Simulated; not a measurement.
# How long does CCSD(T) take for CH9BGeOSi?

CH9BGeOSi (SMILES [BH2][GeH2][SiH2]OC) has 14 atoms, and is taken here as neutral and with spin multiplicity 1. A run at the CCSD(T)/def2-SVP level (137 basis functions) finished in 63 s, on 2 threads of an Intel Xeon at 2.5 GHz (Skylake/Cascade Lake). Every run below took under five minutes.

Neighbour distances include: Ge–Si 2.41 Å, B–Ge 2.06 Å, Si–O 1.71 Å, C–O 1.38 Å. Single points, computed with an electronic-structure code. Each run used 2 threads of an Intel Xeon at 2.5 GHz (Skylake/Cascade Lake).

| Method | Basis | Energy (hartree) | Correlation energy (hartree) | Wall time | Notes |
| --- | --- | --- | --- | --- | --- |
| MP2 | def2-TZVPP (309 functions) | −2507.91309 | −0.91354 | 39 s | 17 frozen orbitals |
| CCSD(T) | def2-SVP (137 functions) | −2507.30414 | −0.84002 | 63 s | 17 frozen orbitals |

No cost ratio is given, since the runs differ in settings.

Another geometry was used too. Neighbour distances include: Ge–Si 2.33 Å, B–Ge 1.99 Å, Si–O 1.62 Å, C–O 1.39 Å. Single point, computed with an electronic-structure code. Settings: def2-SVP (137 functions); no search from other starts. r²SCAN-D4 took 8.1 s on 2 threads of an Intel Xeon at 2.5 GHz (Skylake/Cascade Lake). Result: energy −2509.48546 hartree, HOMO–LUMO gap 3.96 eV.

The CCSD(T)/def2-SVP run was launched with `dft run input.yaml --threads 2 --pin off --max-ram 5220MiB --events-out events.jsonl --progress --plain --runs-dir runs`.

Each time is the wall time of a single run on a host shared with other jobs, which makes it rough. The times of the program are those of a development build of December 2026. Unless noted, its times include a search for a lower state from other starts. The results hold for the settings shown, and need not be converged.
